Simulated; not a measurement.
# What PBE and r²SCAN cost for Eu2HgTl

The system is a crystal of composition Eu2HgTl. A relaxation of cell and atoms at the r²SCAN level (4 atoms, 10×10×10 k mesh) took 4.9 min, on 1 thread of an Arm Neoverse V1. Every run below took under ten minutes.

Starting cell: 4 atoms, space group Fm-3m, edges of 5.545 Å, angles of 60°, 30.13 Å³ per atom. Relaxations of cell and atoms, run with an electronic-structure code. Further output: populations. Settings: a 10×10×10 k mesh; spin-polarised.
- PBE (plane waves to 420 eV with PAW): 2.0 min on 1 thread of an Arm Neoverse V2; relaxed volume 30.62 Å³/atom, no gap, net moment 14.04 μB
- r²SCAN (plane waves to 500 eV with PAW): 4.9 min on 1 thread of an Arm Neoverse V1; relaxed volume 30.03 Å³/atom, no gap, net moment 14.22 μB

No ratio is drawn from the two times, since the runs differ in hardware and settings.

The r²SCAN run was launched with `dft run input.yaml --threads 1 --pin off --max-ram 2560MiB --backend cpu --events-out ev --progress --plain --runs-dir out`.

Each time is the wall time of a single run on a host shared with other jobs, which makes it rough. The program was a development build of December 2026, and later builds may differ in speed. With spin, its times can include a search for a lower state. Some runs may not have reached the lowest state. Results belong to these settings; their convergence is not shown here.
